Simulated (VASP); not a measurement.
# What PBE and PBE0 cost for BaPCl

The system is a crystal of composition BaPCl. A run at the PBE0 level (6 atoms, 2×2×2 k mesh) finished in 19 min in VASP, with 1 MPI rank on an AMD EPYC 7R13 (Zen 3).

Cell: 6 atoms, space group P4/nmm, edges of 4.608, 4.608 and 7.605 Å, angles of 90°, 26.91 Å³ per atom. Single points with forces and stress, run with VASP 6.6.1. Settings: plane waves to 520 eV with PAW (Ba_sv, Cl, P); no spin polarisation.

| Method | k mesh | Gap (eV) | Pressure (GPa) | Largest force (eV/Å) | Wall time | Hardware | Notes |
| --- | --- | --- | --- | --- | --- | --- | --- |
| PBE | 7×7×5 | none | 13.5 | 4.351 | 1.8 min | 1 MPI rank, Intel Xeon Platinum 8375C (Ice Lake) | also fields on a grid |
| PBE0 | 2×2×2 | none | 13.2 | 4.550 | 19 min | 1 MPI rank, AMD EPYC 7R13 (Zen 3) | PRECFOCK = Fast |

No cost ratio is given, since the runs differ in hardware and settings. The forces show that the atoms are well away from equilibrium. The time of PBE0 includes a first step with PBE, which took 26 s.

Each step of the PBE0 run was launched with `mpirun -np 1 vasp_std > vasp.out`.

Times are wall-clock times, each measured once on a host shared with other jobs, which makes it rough. The 2×2×2 mesh is coarse, and a denser one would cost more. Results belong to these settings; their convergence is not shown here.
